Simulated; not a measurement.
# CdZn7O8 at 3 levels of theory: results, times and hardware

The system is a crystal of composition CdZn7O8. A run at the HSE06 level (16 atoms, 4×3×3 k mesh) took 3.0 min, on 4 threads of an Arm Neoverse V1. Every run below took under five minutes.

Cell: 16 atoms, space group P3m1, edges of 5.274, 6.551 and 6.551 Å, angles of 120°, 90° and 90°, 12.25 Å³ per atom. Single points with bands on a path, computed with an electronic-structure code. Settings: no spin polarisation. Each run used 4 threads of an Arm Neoverse V1.

| Method | Basis | k mesh | Gap (eV) | Pressure (GPa) | Largest force (eV/Å) | Wall time | Notes |
| --- | --- | --- | --- | --- | --- | --- | --- |
| PBEsol | PAW, 420 eV | 4×3×3 | 0.48 | 0.0 | 0.003 | 9.7 s | also forces and stress |
| r²SCAN | PAW, 500 eV | 8×6×6 | 0.99 | 0.6 | 0.061 | 64 s | also forces and stress |
| HSE06 | PAW, 420 eV | 4×3×3 | 2.23 | – | – | 3.0 min |  |

No ratio to PBEsol is drawn for r²SCAN or HSE06, since the runs differ in settings. The gap is 1.75 eV wider with HSE06 than with PBEsol.

The HSE06 run was launched with `dft run input.yaml --threads 4 --pin off --max-ram 10240MiB --backend cpu --events-out ev --progress --plain --runs-dir out`.

Times are wall-clock times, each measured once on a shared host, where other jobs can slow it. The times of the program are those of a development build of December 2026. Gaps are read on the k mesh, which can miss the band edges. Results belong to these settings; their convergence is not shown here.
